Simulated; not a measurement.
# AlSnPH6: results and run times by method

AlSnPH6 has 9 atoms, and is taken here as neutral and with spin multiplicity 1. A run at the r²SCAN-D4/def2-SVP level (92 basis functions) took 1.1 s, on 2 threads of an Intel Xeon 6975P-C (Granite Rapids).

Neighbour distances include: Sn–P 2.49 Å, Al–P 2.30 Å, Sn–H 1.82 Å, P–H 1.39 Å. No bond of normal length joins AlSnPH4, H and H, which come within 0.82 Å. Single points, computed with an electronic-structure code. Each one ran with 2 threads of an Intel Xeon 6975P-C (Granite Rapids).

| Method | Basis | Energy (hartree) | HOMO–LUMO gap (eV) | Wall time | Notes |
| --- | --- | --- | --- | --- | --- |
| r²SCAN-D4 | def2-SVP (92 functions) | −801.45923 | 2.43 | 1.1 s | no search from other starts; core potential |
| HF | STO-3G (51 functions) | −6542.59483 | – | 0.34 s |  |

No ratio is drawn from the two times, since the runs differ in settings.

The r²SCAN-D4/def2-SVP run was launched with `dft run input.yaml --threads 2 --pin off --max-ram 4350MiB --events-out events.jsonl --progress --plain --runs-dir runs`.

Each time is the wall time of a single run on a shared host, where other jobs can slow it. The times of the program are those of a development build of December 2026. Unless noted, its times include a search for a lower state from other starts. Results belong to these settings; their convergence is not shown here.
